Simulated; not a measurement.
# Timings for C3: PBE, CCSD(T) and more

C3 has 3 atoms, and is taken here with a charge of −1 and with spin multiplicity 2. A run at the CCSD(T)/def2-TZVPPD level (111 basis functions) finished in 2.6 s, on 4 threads of an Arm Neoverse V2, building on an earlier run.

Neighbour distances: C–C 1.36 to 1.52 Å. Single points, computed with an electronic-structure code. Settings: unrestricted; no search from other starts; started from an earlier run. Each run used 4 threads of an Arm Neoverse V2.
- PBE-D4 (def2-TZVPD, 111 functions; also forces): 0.55 s; energy −113.99936 hartree
- r²SCAN-D4 (def2-TZVPD, 111 functions): 1.1 s; energy −114.07429 hartree
- HF (def2-TZVPD, 111 functions): 0.40 s; energy −113.43153 hartree
- PBE0-D4 (def2-TZVPD, 111 functions): 0.55 s; energy −114.00044 hartree
- r²SCAN0-D4 (def2-TZVPD, 111 functions): 1.1 s; energy −114.05815 hartree
- CCSD(T) (def2-TZVPPD, 111 functions; 3 frozen orbitals): 2.6 s; energy −113.88769 hartree, correlation energy −0.45616 hartree

No ratio to PBE-D4/def2-TZVPD is drawn for the higher levels, since the runs differ in settings. The highest filled level lies above zero in at least one run, where the extra charge is then held only by the finite basis.

The CCSD(T)/def2-TZVPPD run was launched with `dft run in.yaml --threads 4 --pin off --events-out ev --progress --plain --max-ram 3916MiB`.

Times are wall-clock times, each measured once on a host shared with other jobs, which makes it rough. The times of the program are those of a development build of December 2026. The results hold for the settings shown, and need not be converged.
